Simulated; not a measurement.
# What PBE and PBE0 cost for C6H14N4Si

C6H14N4Si has 25 atoms, and is taken here as neutral and with spin multiplicity 3, which need not be its ground state. A run at the PBE0-D4/def2-TZVP level (431 basis functions) finished in 56 s, on 4 threads of an AMD EPYC 7B13 (Zen 3). Every run below took under a minute.

Neighbour distances: Si–N 1.88 to 2.15 Å, C–N 1.31 to 1.43 Å, C–H 1.10 to 1.11 Å. Single points, run with an electronic-structure code. Settings: def2-TZVP (431 functions); unrestricted; no search from other starts. Hardware for each run: 4 threads of an AMD EPYC 7B13 (Zen 3).
- PBE-D4 (started from an earlier run): 15 s; energy −744.93004 hartree
- r²SCAN-D4 (started from an earlier run): 27 s; energy −745.34045 hartree
- PBE0-D4: 56 s; energy −744.97676 hartree

No ratio to PBE-D4 is drawn for r²SCAN-D4 or PBE0-D4, because of different settings or a start from an earlier run.

The PBE0-D4 run was launched with `dft run in.yaml --threads 4 --pin off --events-out ev --progress --plain --max-ram 6963MiB`.

Times are wall-clock times, each measured once on a host shared with other jobs, which makes it rough. The times of the program are those of a development build of December 2026. Results belong to these settings; their convergence is not shown here.
